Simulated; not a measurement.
# SiNH7F2 at 12 levels of theory: results, times and hardware

SiNH7F2 has 11 atoms, and is taken here as neutral and with spin multiplicity 1. A run at the CCSD(T)/def2-TZVPP level (233 basis functions) finished in 60 s, on 4 threads of an AMD EPYC 9R14 (Zen 4). Every run below took under five minutes.

Neighbour distances: Si–F 1.63 Å, Si–H 1.48 to 1.49 Å, F–H 0.94 Å, N–H 1.01 to 1.02 Å. No bond of normal length joins SiH3F, NH3 and HF, which come within 1.69 Å. The geometry need not be a minimum. Single points, computed with an electronic-structure code. Each run used 4 threads of an AMD EPYC 9R14 (Zen 4).

| Method | Basis | Energy (hartree) | Correlation energy (hartree) | HOMO–LUMO gap (eV) | Wall time | Notes |
| --- | --- | --- | --- | --- | --- | --- |
| LDA | def2-TZVPP (233 functions) | −545.38366 | – | – | 0.70 s |  |
| PBE-D4 | def2-TZVPP (233 functions) | −547.91486 | – | – | 0.95 s |  |
| B97M-V | def2-TZVPP (233 functions) | −548.17206 | – | – | 3.4 s |  |
| r²SCAN-D4 | def2-TZVPP (233 functions) | −548.18875 | – | – | 1.6 s |  |
| HF | STO-3G (31 functions) | −539.42890 | – | – | 0.10 s |  |
| B3LYP-D4 | def2-TZVPP (233 functions) | −548.37563 | – | – | 1.3 s |  |
| PBE0-D4 | def2-TZVPP (233 functions) | −547.95164 | – | 8.27 | 1.4 s |  |
| ωB97M-V | def2-TZVPP (233 functions) | −548.21996 | – | – | 3.4 s |  |
| B2PLYP | def2-TZVPP (233 functions) | −548.05975 | – | – | 2.4 s | 8 frozen orbitals |
| MP2 | def2-QZVPP (451 functions) | −547.52360 | −0.97653 | – | 9.5 s | 8 frozen orbitals |
| RPA@PBE | def2-TZVPP (233 functions) | −547.91696 | −1.44447 | – | 2.6 s | 8 frozen orbitals |
| CCSD(T) | def2-TZVPP (233 functions) | −547.48547 | −0.96003 | – | 60 s | 8 frozen orbitals |

On like hardware and at like settings, B2PLYP/def2-TZVPP took about 0.71 times as long as B97M-V/def2-TZVPP, RPA@PBE/def2-TZVPP about 0.77 times and CCSD(T)/def2-TZVPP about 18 times. A ratio under one can come from fewer iterations or a quieter host. No ratio to B97M-V/def2-TZVPP is drawn for MP2/def2-QZVPP, since the runs differ in settings.

The CCSD(T)/def2-TZVPP run was launched with `dft run in.yaml --threads 4 --pin off --events-out ev --progress --plain --max-ram 9574MiB`.

Times are wall-clock times, each measured once on a shared host, where other jobs can slow it. The program was a development build of December 2026, and later builds may differ in speed. Unless noted, its times include a search for a lower state from other starts. The results hold for the settings shown, and need not be converged.
